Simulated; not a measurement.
# Timings for BIF: HF and r²SCAN

BIF (SMILES F[B]I) has 3 atoms, and is taken here as neutral and with spin multiplicity 2. A geometry optimisation at the r²SCAN-D4/def2-TZVP level (112 basis functions) took 45 s, on 1 thread of an Arm Neoverse V1. Every run below took under a minute.

Neighbour distances at the start: B–I 2.15 Å, B–F 1.31 Å. Geometry optimisations, run with an electronic-structure code. Settings: def2-TZVP (112 functions); unrestricted; core potential.
- r²SCAN-D4: 45 s on 1 thread of an Arm Neoverse V1; energy −422.52295 hartree, dipole 0.06 D
- HF: 8.1 s on 1 thread of an Intel Xeon 6975P-C (Granite Rapids); energy −420.86031 hartree, dipole 0.38 D

No ratio is drawn from the two times, since the runs differ in hardware.

The r²SCAN-D4 run was launched with `dft run input.yaml --threads 1 --pin off --max-ram 2560MiB --backend cpu --events-out ev --progress --plain --runs-dir out`.

Times are wall-clock times, each measured once on a host shared with other jobs, which makes it rough. The program was a development build of December 2026, and later builds may differ in speed. Unless noted, its times include a search for a lower state from other starts. The results hold for the settings shown, and need not be converged.
